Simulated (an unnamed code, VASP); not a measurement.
# HgTe: results and run times by method

The system is a crystal of composition HgTe. A run at the HSE06 level (2 atoms, 4×4×4 k mesh) finished in 8.6 min in VASP, with 1 MPI rank on an Intel Xeon Platinum 8481C (Sapphire Rapids).

Cell: 2 atoms, space group Pm-3m, edges of 3.790 Å, angles of 90°, 27.23 Å³ per atom. Single points, computed with VASP 6.6.1. Settings: no spin polarisation.
- PBE (plane waves to 520 eV with PAW (Hg, Te); 6×6×6 mesh; also fields on a grid): 18 s with 1 MPI rank on an Intel Xeon Platinum 8259CL (Cascade Lake); no gap, pressure 0.7 GPa
- r²SCAN (plane waves to 520 eV with PAW (Hg, Te); 6×6×6 mesh; also fields on a grid): 87 s with 1 MPI rank on an Intel Xeon Platinum 8259CL (Cascade Lake); no gap, pressure 0.1 GPa
- HSE06 (plane waves to 400 eV with PAW (Hg, Te); 4×4×4 mesh): 8.6 min with 1 MPI rank on an Intel Xeon Platinum 8481C (Sapphire Rapids); no gap, pressure −1.3 GPa

No ratio to PBE is drawn for r²SCAN or HSE06, because of different hardware or settings or possibly different loads on the hosts. The times of r²SCAN and HSE06 include a first step with PBE, which took 14 s and 11 s.

Starting cell: 2 atoms, space group Pm-3m, edges of 3.715 Å, angles of 90°, 25.63 Å³ per atom. Relaxation of cell and atoms, computed with the unnamed code. Further output: fields on a grid. Settings: plane waves to 500 eV with PAW; a 6×6×6 k mesh; no spin polarisation; r²SCAN+rVV10. Result: relaxed volume 26.53 Å³/atom, no gap.

Each step of the HSE06 run was launched with `mpirun -np 1 vasp_std > vasp.out`.

Times are wall-clock times, each measured once on a host shared with other jobs, which makes it rough. The unnamed code was a development build of December 2026. The results hold for the settings shown, and need not be converged.
